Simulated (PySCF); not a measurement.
# What PBE and B3LYP cost for C8H18N6Si

C8H18N6Si (SMILES C[Si](C)(CCCN=[N+]=[N-])CCCN=[N+]=[N-]) has 33 atoms, and is taken here as neutral and with spin multiplicity 1. An NMR calculation at the B3LYP/pcSseg-1 level (352 basis functions) finished in 5.0 min in PySCF, on 1 thread of an Intel Xeon Platinum 8259CL (Cascade Lake). Every run below took under ten minutes.

Neighbour distances include: Si–C 1.91 Å, N–N 1.12 to 1.18 Å, C–N 1.43 Å, C–C 1.52 to 1.53 Å. NMR calculations, computed with PySCF 2.14.0 (with in-house routines). Settings: pcSseg-1 (352 functions); density fitting. Each one ran with 1 thread of an Intel Xeon Platinum 8259CL (Cascade Lake).

| Method | Mean C shielding (ppm) | Mean H shielding (ppm) | HOMO–LUMO gap (eV) | Wall time | Notes |
| --- | --- | --- | --- | --- | --- |
| PBE | 158.2 | 30.36 | 4.69 | 7.8 min |  |
| B3LYP | 157.8 | 30.61 | 6.46 | 5.0 min |  |
| PBE0 | 164.0 | 30.49 | 6.95 | 5.5 min | also fields on a grid |

No ratio to PBE is drawn for B3LYP or PBE0, because of different settings or possibly different loads on the hosts. A busy host probably lengthened the runs of PBE, B3LYP and PBE0.

Each time is the wall time of a single run on a host shared with other jobs, which makes it rough. The results hold for the settings shown, and need not be converged.
